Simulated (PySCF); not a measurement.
The cost of calculations on C2HoO4

C2HoO4 has 7 atoms, and is taken here with a charge of +1 and with spin multiplicity 1. A run at the B3LYP level (117 basis functions) needed 17 s in PySCF, on 2 threads of an Arm Neoverse V1, building on an earlier run. Every run below took under a minute.

Neighbour distances: Ho–O 1.98 Å, Ho–C 2.94 Å, C–O 1.18 to 1.38 Å, C–C 1.57 Å. Single points with forces, computed with PySCF 2.14.0. Settings: Ho lcecp-1-SVP with ECP56, O def2-SVP, C def2-SVP (117 functions); density fitting; 10 f electrons in the core, outside the multiplicity; started from an earlier run. Each run used 2 threads of an Arm Neoverse V1.

Method  Energy (hartree)  HOMO–LUMO gap (eV)  Wall time
B3LYP   −414.34061        3.36                17 s
ωB97X   −414.23278        8.33                14 s

No ratio is drawn from the two times, because of a start from an earlier run.

The B3LYP run was launched with:
    OMP_NUM_THREADS=2 python run.py

Each time is the wall time of a single run on a shared host, where other jobs can slow it. Results belong to these settings; their convergence is not shown here.
